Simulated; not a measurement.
# Ba4: results and run times by method

Ba4 has 4 atoms, and is taken here with a charge of −1 and with spin multiplicity 2. A run at the RPA@PBE/def2-TZVPD level (160 basis functions) took 9.5 s, on 4 threads of an Arm Neoverse V2, building on an earlier run. Every run below took under five minutes.

Neighbour distances: Ba–Ba 4.44 to 4.45 Å. Single points, computed with an electronic-structure code. Settings: def2-TZVPD (160 functions); unrestricted; no search from other starts; core potential; started from an earlier run. Each one ran with 4 threads of an Arm Neoverse V2.

| Method | Energy (hartree) | Correlation energy (hartree) | Wall time | Notes |
| --- | --- | --- | --- | --- |
| PBE | −101.99670 | – | 8.5 s |  |
| r²SCAN | −101.93758 | – | 53 s |  |
| HSE06 | −101.90352 | – | 15 s |  |
| PBE0 | −101.90500 | – | 15 s |  |
| ωB97M-V | −101.60323 | – | 73 s |  |
| B2PLYP | −101.53584 | – | 23 s | no frozen orbitals |
| MP2 | −101.05383 | −0.62013 | 3.2 s | no frozen orbitals |
| RPA@PBE | −101.52747 | −1.16699 | 9.5 s | no frozen orbitals |

No ratio to PBE is drawn for the higher levels, because of a start from an earlier run. The highest filled level lies above zero in at least one run, where the extra charge is then held only by the finite basis. ⟨S²⟩ of the unrestricted determinant reaches 3.53, against 0.75 for a pure spin state.

The RPA@PBE run was launched with `dft run in.yaml --threads 4 --pin off --events-out ev --progress --plain --max-ram 3916MiB`.

Each time is the wall time of a single run on a host shared with other jobs, which makes it rough. The program was a development build of December 2026, and later builds may differ in speed. Results belong to these settings; their convergence is not shown here.
